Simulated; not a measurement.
# How long does HSE06 take for In31P31?

The system is a supercell of composition In31P31. A run at the HSE06 level (62 atoms, 1×1×1 shifted k mesh) took 49 s, on one NVIDIA H100 GPU and 4 threads of an AMD EPYC 7R13 (Zen 3).

Cell: 62 atoms, edges of 11.756 Å, angles of 90°, 26.21 Å³ per atom. Single point with forces, populations and analysis of states, run with an electronic-structure code. Settings: plane waves to 420 eV with PAW; a 1×1×1 shifted k mesh; no spin polarisation; symmetry off. HSE06 took 49 s on one NVIDIA H100 GPU and 4 threads of an AMD EPYC 7R13 (Zen 3). Result: gap 1.47 eV, largest force 0.330 eV/Å.

Starting cell: 62 atoms, edges of 11.756 Å, angles of 90°, 26.21 Å³ per atom. Its atoms' positions may differ from those above. Relaxation of the atoms, run with an electronic-structure code. Further output: populations. Settings: plane waves to 420 eV with PAW; a 1×1×1 shifted k mesh; no spin polarisation; symmetry off. PBEsol took 22 s on one NVIDIA H100 GPU and 4 threads of an AMD EPYC 7R13 (Zen 3). Result: no gap.

The HSE06 run was launched with `dft run in.yaml --threads 4 --pin off --max-ram 38950MiB --runs-dir r --events-out ev --progress --plain --backend cuda --devices 0, --max-vram 37GiB`.

Each time is the wall time of a single run on a host shared with other jobs, which makes it rough. Other jobs may have used the GPU too. The times of the program are those of a development build of December 2026. Gaps lie between the cell's highest filled and lowest empty level on the k mesh. The 1×1×1 mesh is coarse, and a denser one would cost more. The results hold for the settings shown, and need not be converged.
